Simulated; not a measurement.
# MgBe3Te4: results and run times by method

The system is a crystal of composition MgBe3Te4. A run at the r²SCAN level (8 atoms, 4×4×4 k mesh) finished in 13 s, on 2 threads of an Arm Neoverse V1. Every run below took under a minute.

Cell: 8 atoms, space group P-43m, edges of 5.874 Å, angles of 90°, 25.33 Å³ per atom. Single points with forces, stress and bands on a path, run with an electronic-structure code. Settings: a 4×4×4 k mesh; no spin polarisation. Each one ran with 2 threads of an Arm Neoverse V1.

| Method | Basis | Gap (eV) | Pressure (GPa) | Largest force (eV/Å) | Wall time |
| --- | --- | --- | --- | --- | --- |
| PBE | PAW, 420 eV | 2.16 | 0.4 | 0.092 | 5.7 s |
| r²SCAN | PAW, 500 eV | 2.53 | 0.0 | 0.000 | 13 s |

No ratio is drawn from the two times, since the runs differ in settings.

The r²SCAN run was launched with `dft run input.yaml --threads 2 --pin off --max-ram 3686MiB --backend cpu --events-out ev --progress --plain --runs-dir out`.

Each time is the wall time of a single run on a shared host, where other jobs can slow it. The program was a development build of December 2026, and later builds may differ in speed. Gaps are read on the k mesh, which can miss the band edges. Results belong to these settings; their convergence is not shown here.
